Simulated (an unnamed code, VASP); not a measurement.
# NbBS4 at 2 levels of theory: results, times and hardware

The system is a crystal of composition NbBS4. A relaxation of cell and atoms at the r²SCAN+rVV10 level (6 atoms, 6×6×6 k mesh) needed 74 min in VASP, with 1 MPI rank on an Intel Xeon (Emerald Rapids).

Starting cell: 6 atoms, space group I-4, edges of 5.947 Å, angles of 127.3°, 127.3° and 77.8°, 21.53 Å³ per atom. Relaxation of cell and atoms, run with VASP 6.6.1. Settings: plane waves to 550 eV with PAW (B, Nb_sv, S); a 6×6×6 k mesh; no spin polarisation. r²SCAN+rVV10 took 74 min with 1 MPI rank on an Intel Xeon (Emerald Rapids). Result: relaxed volume 21.71 Å³/atom, gap 1.02 eV.

The time of r²SCAN+rVV10 includes a first relaxation with PBE, which took 22 min.

Starting cell: 6 atoms, space group P1, edges of 5.961, 6.017 and 5.990 Å, angles of 127.3°, 127.6° and 77.7°, 21.84 Å³ per atom. Relaxation of cell and atoms, computed with the unnamed code. Further output: fields on a grid. Settings: plane waves to 420 eV with PAW; a 6×6×6 k mesh; no spin polarisation; PBEsol. Result: relaxed volume 21.50 Å³/atom, gap 0.76 eV.

Each step of the r²SCAN+rVV10 run was launched with `mpirun -np 1 vasp_std > vasp.out`.

Each time is the wall time of a single run on a host shared with other jobs, which makes it rough. The unnamed code was a development build of December 2026. Gaps are read on the k mesh, which can miss the band edges. Results belong to these settings; their convergence is not shown here.
